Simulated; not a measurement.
# CF3Si2: results and run times by method

CF3Si2 (SMILES F[Si]=C=[Si](F)F) has 6 atoms, and is taken here as neutral and with spin multiplicity 2. A run at the MP2/def2-TZVPP level (208 basis functions) needed 11 s, on 2 threads of an Intel Xeon 6975P-C (Granite Rapids).

Neighbour distances: Si–F 1.60 to 1.63 Å, Si–C 1.71 to 1.74 Å. Single points, computed with an electronic-structure code. Settings: unrestricted. Each one ran with 2 threads of an Intel Xeon 6975P-C (Granite Rapids).
- PBE0 (def2-TZVPD, 243 functions; also forces): 11 s; energy −916.26881 hartree, dipole 1.48 D
- MP2 (def2-TZVPP, 208 functions; 14 frozen orbitals): 11 s; energy −915.36364 hartree, correlation energy −1.09084 hartree
- CCSD(T) (def2-SVP, 92 functions; 14 frozen orbitals): 15 s; energy −914.49398 hartree, correlation energy −0.87954 hartree

No ratio to PBE0/def2-TZVPD is drawn for MP2/def2-TZVPP or CCSD(T)/def2-SVP, since the runs differ in settings.

Another geometry was used too. Neighbour distances: Si–F 1.59 to 1.63 Å, Si–C 1.75 to 1.78 Å. Single point, run with an electronic-structure code. Settings: def2-SVP (92 functions); unrestricted; no search from other starts. r²SCAN-D4 took 2.0 s on 2 threads of an Intel Xeon 6975P-C (Granite Rapids). Result: energy −915.99995 hartree.

The MP2/def2-TZVPP run was launched with `dft run input.yaml --threads 2 --pin off --max-ram 4350MiB --events-out events.jsonl --progress --plain --runs-dir runs`.

Each time is the wall time of a single run on a shared host, where other jobs can slow it. The times of the program are those of a development build of December 2026. Unless noted, its times include a search for a lower state from other starts. The results hold for the settings shown, and need not be converged.
